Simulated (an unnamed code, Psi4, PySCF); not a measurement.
# What PBE and CCSD(T) cost for Si2H6O

Si2H6O (SMILES [SiH3]O[SiH3]) has 9 atoms, and is taken here as neutral and with spin multiplicity 1. A run at the CCSD(T)/cc-pVDZ level (80 basis functions) took 11 s in the unnamed code, on 1 thread of an Intel Xeon Platinum 8259CL (Cascade Lake).

Neighbour distances: Si–O 1.63 Å, Si–H 1.48 to 1.49 Å. Single points, run with the unnamed code. Settings: cc-pVDZ (80 functions). Hardware for each run: 1 thread of an Intel Xeon Platinum 8259CL (Cascade Lake).

| Method | Energy (hartree) | Correlation energy (hartree) | HOMO–LUMO gap (eV) | Wall time | Notes |
| --- | --- | --- | --- | --- | --- |
| BLYP | −657.81671 | – | 6.49 | 6.3 s |  |
| PBE | −657.45369 | – | 6.42 | 6.3 s |  |
| r²SCAN | −657.76238 | – | 7.20 | 9.9 s |  |
| HF | −656.28527 | – | 15.75 | 3.0 s |  |
| HSE06 | −657.50771 | – | 7.99 | 7.8 s |  |
| PBE0 | −657.52488 | – | 8.78 | 7.2 s |  |
| ωB97M-V | −657.77530 | – | 12.92 | 55 s |  |
| B2PLYP | −657.53297 | – | – | 13 s | 11 frozen orbitals |
| MP2 | −656.67362 | −0.38835 | – | 3.6 s | 11 frozen orbitals |
| RPA@PBE | −656.94483 | −0.69529 | – | 9.6 s | 11 frozen orbitals |
| CCSD(T) | −656.72983 | −0.44456 | – | 11 s | 11 frozen orbitals |

At the same numerical settings on the same kind of machine, r²SCAN took about 1.6 times as long as PBE, PBE0 about 1.1 times and MP2 about 0.57 times. A ratio under one can come from fewer iterations or a quieter host. No ratio to PBE is drawn for the other higher levels, because of different settings or possibly different loads on the hosts. MP2 gives 87 % of the correlation energy of CCSD(T).

The geometry is the same as above. Single points, run with Psi4 1.11. Settings: cc-pVDZ (80 functions). Each one ran with 1 thread of an Intel Xeon at 2.5 GHz (Skylake/Cascade Lake).

| Method | Energy (hartree) | Correlation energy (hartree) | HOMO–LUMO gap (eV) | Dipole (D) | Notes |
| --- | --- | --- | --- | --- | --- |
| PBE | −657.45369 | – | 6.42 | 0.32 | also forces |
| HF | −656.28527 | – | 15.75 | 0.45 | also forces |
| ωB97M-V | −657.77530 | – | 12.91 | 0.36 |  |
| B2PLYP | −657.53295 | – | – | – | 11 frozen orbitals; density fitting for correlation |
| MP2 | −656.67362 | −0.38835 | – | – | 11 frozen orbitals |
| MP3 | −656.70820 | −0.42292 | – | – | 11 frozen orbitals |
| CCSD(T) | −656.72983 | −0.44456 | – | – | 11 frozen orbitals |

MP2 gives 87 % of the correlation energy of CCSD(T).

Neighbour distances at the start: Si–O 1.67 Å, Si–H 1.50 to 1.51 Å. Geometry optimisations, computed with the unnamed code.

| Method | Basis | Energy (hartree) | Dipole (D) | Wall time | Hardware | Notes |
| --- | --- | --- | --- | --- | --- | --- |
| PBE-D4 | def2-SVP (80 functions) | −657.23349 | 0.44 | 3.1 s | 2 threads, Intel Xeon 6975P-C (Granite Rapids) |  |
| r²SCAN-D4 | def2-TZVPP (199 functions) | −657.84622 | 0.26 | 24 s | 4 threads, Intel Xeon at 2.7 GHz |  |
| B3LYP-D4 | def2-TZVPP (199 functions) | −658.00192 | 0.26 | 33 s | 4 threads, Intel Xeon at 2.7 GHz |  |
| B2PLYP | def2-TZVPP (199 functions) | −657.64821 | – | 2.2 min | 4 threads, Arm Neoverse N1 | 11 frozen orbitals |

No ratio to PBE-D4/def2-SVP is drawn for r²SCAN-D4/def2-TZVPP, B3LYP-D4/def2-TZVPP or B2PLYP/def2-TZVPP, since the runs differ in hardware and settings.

Neighbour distances: Si–O 1.63 Å, Si–H 1.48 to 1.49 Å. Single points, run with PySCF 2.14.0. Settings: cc-pVDZ (80 functions). Each one ran with 1 thread of an AMD EPYC 7R43 (Zen 3).

| Method | Energy (hartree) | Correlation energy (hartree) | HOMO–LUMO gap (eV) | Dipole (D) | Notes |
| --- | --- | --- | --- | --- | --- |
| PBE | −657.45369 | – | 6.42 | 0.32 |  |
| r²SCAN | −657.76238 | – | 7.20 | 0.33 |  |
| PBE0 | −657.52488 | – | 8.78 | 0.37 |  |
| B2PLYP | −657.53297 | – | – | – | 11 frozen orbitals |
| CCSD(T) | −656.72983 | −0.44456 | – | – | 11 frozen orbitals |

The CCSD(T)/cc-pVDZ (unnamed code) run was launched with `dft run run.yaml --threads 1 --pin off --max-ram 3480MiB --events-out events.jsonl --progress --plain --runs-dir runs`.

Times are wall-clock times, each measured once on a shared host, where other jobs can slow it. The times of the unnamed code are those of a development build of December 2026. Unless noted, its times include a search for a lower state from other starts. The results hold for the settings shown, and need not be converged.
